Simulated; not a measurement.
# C4Ge2: results and run times by method

C4Ge2 has 6 atoms, and is taken here as neutral and with spin multiplicity 3, which need not be its ground state. A run at the PBE0-D4/def2-TZVP level (220 basis functions) finished in 17 s, on 4 threads of an Arm Neoverse V2. Every run below took under a minute.

Neighbour distances: Ge–C 1.98 Å, C–C 1.26 Å. Single points, computed with an electronic-structure code. Settings: def2-TZVP (220 functions); unrestricted; no search from other starts. Each run used 4 threads of an Arm Neoverse V2.
- PBE-D4 (started from an earlier run): 17 s; energy −4305.39183 hartree
- r²SCAN-D4 (started from an earlier run): 38 s; energy −4306.08191 hartree
- PBE0-D4: 17 s; energy −4305.47533 hartree

No ratio to PBE-D4 is drawn for r²SCAN-D4 or PBE0-D4, because of different settings or a start from an earlier run.

The PBE0-D4 run was launched with `dft run in.yaml --threads 4 --pin off --events-out ev --progress --plain --max-ram 4787MiB`.

Each time is the wall time of a single run on a shared host, where other jobs can slow it. The times of the program are those of a development build of December 2026. The results hold for the settings shown, and need not be converged.
